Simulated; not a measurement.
# What HF and r²SCAN cost for CHBZn

CHBZn has 4 atoms, and is taken here as neutral and with spin multiplicity 1. A run at the r²SCAN-D4/def2-SVP level (64 basis functions) needed 1.7 s, on 1 thread of an Arm Neoverse V2.

Neighbour distances: Zn–B 1.90 Å, B–C 1.31 Å, C–H 1.06 Å. Single points, computed with an electronic-structure code. Hardware for each run: 1 thread of an Arm Neoverse V2.
- r²SCAN-D4 (def2-SVP, 64 functions; no search from other starts): 1.7 s; energy −1842.40799 hartree
- HF (STO-3G, 29 functions): 0.66 s; energy −1819.47302 hartree

No cost ratio is given, since the runs differ in settings.

The r²SCAN-D4/def2-SVP run was launched with `dft run input.yaml --threads 1 --pin off --max-ram 2610MiB --events-out events.jsonl --progress --plain --runs-dir runs`.

Each time is the wall time of a single run on a host shared with other jobs, which makes it rough. The program was a development build of December 2026, and later builds may differ in speed. Unless noted, its times include a search for a lower state from other starts. Results belong to these settings; their convergence is not shown here.
